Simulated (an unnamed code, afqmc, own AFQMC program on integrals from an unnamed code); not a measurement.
# GeH4Cl: results and run times by method

GeH4Cl has 6 atoms, and is taken here as neutral and with spin multiplicity 2.

Neighbour distances: Ge–H 1.54 to 1.65 Å, Cl–H 1.57 Å. The geometry need not be a minimum. Single points, run with the unnamed code.

| Method | Basis | Energy (hartree) | Correlation energy (hartree) | Dipole (D) | Wall time | Hardware | Notes |
| --- | --- | --- | --- | --- | --- | --- | --- |
| PBE | cc-pVDZ (65 functions) | −2538.99764 | – | – | 2.3 s | 1 thread, AMD EPYC 7R13 (Zen 3) | unrestricted |
| r²SCAN | cc-pVDZ (65 functions) | −2539.46860 | – | 2.92 | 4.1 s | 1 thread, AMD EPYC 7R13 (Zen 3) | unrestricted; also forces |
| HF | cc-pVDZ (65 functions) | −2537.09767 | – | – | 1.7 s | 1 thread, AMD EPYC 7R13 (Zen 3) | unrestricted |
| B3LYP | cc-pVDZ (65 functions) | −2539.57928 | – | – | 2.5 s | 1 thread, AMD EPYC 7R13 (Zen 3) | unrestricted |
| HSE06 | cc-pVDZ (65 functions) | −2539.08654 | – | – | 2.5 s | 1 thread, AMD EPYC 7R13 (Zen 3) | unrestricted |
| ωB97M-V | cc-pVDZ (65 functions) | −2539.34647 | – | 2.76 | 9.5 s | 1 thread, AMD EPYC 7R13 (Zen 3) | unrestricted; also forces |
| B2PLYP | cc-pVDZ (65 functions) | −2538.93254 | – | – | 2.8 s | 1 thread, AMD EPYC 7R13 (Zen 3) | 19 frozen orbitals; unrestricted |
| RPA@PBE | cc-pVDZ (65 functions) | −2537.52693 | −0.46209 | – | 2.9 s | 1 thread, AMD EPYC 7R13 (Zen 3) | 19 frozen orbitals; unrestricted |
| SC-NEVPT2(3,3) | cc-pVDZ (65 functions) | −2537.34293 | – | – | 3.6 s | 1 thread, AMD EPYC 7R13 (Zen 3) | frozen core; restricted open-shell |
| CCSD(T) | cc-pVDZ (65 functions) | −2537.38911 | −0.29144 | – | 12 s | 1 thread, AMD EPYC 7R13 (Zen 3) | 19 frozen orbitals; unrestricted; also forces |
| CCSD(T) | def2-QZVPP (279 functions) | −2537.60688 | −0.41078 | – | 19 s | 1 × NVIDIA H100 + 1 thread, AMD EPYC 7R13 (Zen 3) | 19 frozen orbitals; unrestricted |
| CCSDT(Q) | cc-pVDZ (65 functions) | −2537.39044 | −0.29277 | – | 6.5 s | 1 × NVIDIA H100 + 2 threads, AMD EPYC 7R13 (Zen 3) | 19 frozen orbitals; unrestricted |

No ratio to PBE/cc-pVDZ is drawn for the higher levels, because of different hardware or settings or searches for a lower state. CCSDT(Q)/cc-pVDZ lies 1.33 millihartree below CCSD(T)/cc-pVDZ.

The geometry is the same as above. Single point, computed with afqmc (an in-house AFQMC program). Settings: cc-pVTZ (133 functions); unrestricted; 15 correlated electrons; integrals made beforehand; AFQMC/CISD (phaseless, with the CISD trial state; statistical error 0.21 millihartree). Result: energy −2537.57037 hartree.

The AFQMC/CISD/cc-pVTZ run was launched with `afqmc ham --method phaseless --trial cisd --walkers 600 --populations 10 --least-time 60 --time-step 0.005 --steps-per-block 50 --equilibration-blocks 28 --max-blocks 4000 --target-error 0.00023 --factor-cut 1e-05 --start spin_pure --seed 3577 --release-times 0.24,0.51,0.99,1.5 --release-step 0.03 --release-every 4 --taylor-order 6`.

Times are wall-clock times, each measured once on a host shared with other jobs, which makes it rough. Other jobs may have used the GPU too. The unnamed code was a development build of December 2026, and later builds may differ in speed. Unless noted, its times include a search for a lower state from other starts. The results hold for the settings shown, and need not be converged.
